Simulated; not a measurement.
# Timings for C2H5Al2: HF and r²SCAN

C2H5Al2 has 9 atoms, and is taken here as neutral and with spin multiplicity 2. A run at the r²SCAN-D4/def2-SVP level (89 basis functions) finished in 3.3 s, on 2 threads of an Arm Neoverse V2. Every run below took under ten seconds.

Neighbour distances include: Al–Al 2.63 Å, Al–C 2.00 to 2.03 Å, C–C 1.36 Å, Al–H 1.57 to 1.59 Å. Single points, run with an electronic-structure code. Settings: unrestricted. Hardware for each run: 2 threads of an Arm Neoverse V2.

| Method | Basis | Energy (hartree) | Wall time | Notes |
| --- | --- | --- | --- | --- |
| r²SCAN-D4 | def2-SVP (89 functions) | −563.65546 | 3.3 s | no search from other starts |
| HF | STO-3G (33 functions) | −555.61034 | 0.20 s |  |

No cost ratio is given, since the runs differ in settings. ⟨S²⟩ of the unrestricted determinant reaches 1.07, against 0.75 for a pure spin state.

The r²SCAN-D4/def2-SVP run was launched with `dft run input.yaml --threads 2 --pin off --max-ram 4350MiB --events-out events.jsonl --progress --plain --runs-dir runs`.

Times are wall-clock times, each measured once on a host shared with other jobs, which makes it rough. The times of the program are those of a development build of December 2026. Unless noted, its times include a search for a lower state from other starts. The results hold for the settings shown, and need not be converged.
